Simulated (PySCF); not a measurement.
# The cost of calculations on BeH2OF

BeH2OF has 5 atoms, and is taken here with a charge of +1 and with spin multiplicity 1. An NMR calculation at the PBE0/aug-pcSseg-2 level (180 basis functions) finished in 8.6 s in PySCF, on 1 thread of an Arm Neoverse V2. Every run below took under ten seconds.

Neighbour distances: Be–F 1.36 Å, Be–O 1.56 Å, O–H 0.97 to 0.98 Å. TDDFT calculation with polarisability, run with PySCF 2.14.0 (with in-house routines). Settings: def2-SVPD (74 functions); density fitting. CAM-B3LYP (6 singlets and 2 triplets) took 2.6 s on 1 thread of an Arm Neoverse V2. Result: lowest singlet excitation 9.22 eV, HOMO–LUMO gap 12.70 eV.

The geometry is the same as above. NMR calculation with field gradients, computed with PySCF 2.14.0 (with in-house routines). Settings: aug-pcSseg-2 (180 functions); density fitting. PBE0 took 8.6 s on 1 thread of an Arm Neoverse V2. Result: mean H shielding 25.30 ppm, HOMO–LUMO gap 10.16 eV.

Each time is the wall time of a single run on a shared host, where other jobs can slow it. The results hold for the settings shown, and need not be converged.
